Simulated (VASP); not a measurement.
# The cost of calculations on TbO

The system is a crystal of composition TbO. A run at the r²SCAN+U level (2 atoms, 7×7×7 k mesh) needed 72 s in VASP, with 1 MPI rank on an Intel Xeon 6975P-C (Granite Rapids). Every run below took under five minutes.

Cell: 2 atoms, space group Pm-3m, edges of 2.784 Å, angles of 90°, 10.79 Å³ per atom. Single points, computed with VASP 6.6.1. Settings: a 7×7×7 k mesh.

| Method | Basis | Gap (eV) | Pressure (GPa) | Net moment (μB) | Wall time | Hardware | Notes |
| --- | --- | --- | --- | --- | --- | --- | --- |
| LDA+U | PAW (O, Tb), 600 eV | none | 22.2 | – | 8.7 s | 1 MPI rank, Intel Xeon | U = 4 eV on Tb; no spin polarisation; also fields on a grid |
| PBEsol+U | PAW (O, Tb), 520 eV | none | 36.3 | 5.98 | 26 s | 1 MPI rank, Intel Xeon 6975P-C (Granite Rapids) | U = 3 eV on Tb; spin-polarised; also populations |
| r²SCAN+U | PAW (O, Tb), 520 eV | none | 38.5 | – | 72 s | 1 MPI rank, Intel Xeon 6975P-C (Granite Rapids) | U = 3 eV on Tb; no spin polarisation |

No ratio to LDA+U is drawn for r²SCAN+U, since the runs differ in hardware and settings.

The r²SCAN+U run was launched with `mpirun -np 1 vasp_std > vasp.out`.

Times are wall-clock times, each measured once on a host shared with other jobs, which makes it rough. Some runs may not have reached the lowest state. The results hold for the settings shown, and need not be converged.
